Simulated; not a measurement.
# Timings for BSi2H5S: LDA, CCSD(T) and more

BSi2H5S (SMILES SB1[SiH2][SiH2]1) has 9 atoms, and is taken here as neutral and with spin multiplicity 1. A run at the CCSD(T)/def2-TZVPP level (227 basis functions) needed 90 s, on 2 threads of an Arm Neoverse V2. Every run below took under five minutes.

Neighbour distances include: Si–Si 2.38 Å, B–S 1.76 Å, B–Si 1.95 to 1.96 Å, S–H 1.35 Å. Single points, computed with an electronic-structure code. Each run used 2 threads of an Arm Neoverse V2.

| Method | Basis | Energy (hartree) | Correlation energy (hartree) | HOMO–LUMO gap (eV) | Dipole (D) | Wall time | Notes |
| --- | --- | --- | --- | --- | --- | --- | --- |
| LDA | def2-TZVPP (227 functions) | −1001.03169 | – | 2.81 | – | 1.9 s |  |
| revPBE-D4 | def2-TZVPP (227 functions) | −1004.86029 | – | 2.86 | – | 3.3 s |  |
| B97M-V | def2-TZVPP (227 functions) | −1004.80100 | – | 3.20 | – | 15 s |  |
| r²SCAN-D4 | def2-TZVPP (227 functions) | −1004.93653 | – | 3.17 | 0.80 | 8.0 s | also forces |
| CAM-B3LYP-D4 | def2-TZVPP (227 functions) | −1005.02980 | – | 6.85 | – | 5.5 s |  |
| HSE06-D4 | def2-TZVPP (227 functions) | −1004.59623 | – | 3.81 | – | 5.5 s |  |
| PBE0-D4 | def2-TZVPP (227 functions) | −1004.61928 | – | 4.56 | – | 4.7 s |  |
| B2PLYP | def2-TZVPP (227 functions) | −1004.62632 | – | – | – | 8.5 s | 16 frozen orbitals |
| MP2 | def2-QZVPP (417 functions) | −1003.56641 | −0.56122 | – | – | 28 s | 16 frozen orbitals |
| RPA@PBE | def2-TZVPP (227 functions) | −1003.88307 | −0.96596 | – | – | 7.0 s | 16 frozen orbitals |
| CCSD(T) | def2-TZVPP (227 functions) | −1003.58567 | −0.60978 | – | – | 90 s | 16 frozen orbitals |

With matching settings and hardware, B2PLYP/def2-TZVPP took about 4.4 times as long as LDA/def2-TZVPP, RPA@PBE/def2-TZVPP about 3.6 times and CCSD(T)/def2-TZVPP about 46 times. No ratio to LDA/def2-TZVPP is drawn for r²SCAN-D4/def2-TZVPP or MP2/def2-QZVPP, since the runs differ in settings.

The CCSD(T)/def2-TZVPP run was launched with `dft run in.yaml --threads 2 --pin off --events-out ev --progress --plain --max-ram 4352MiB`.

Each time is the wall time of a single run on a host shared with other jobs, which makes it rough. The program was a development build of December 2026, and later builds may differ in speed. Unless noted, its times include a search for a lower state from other starts. The results hold for the settings shown, and need not be converged.
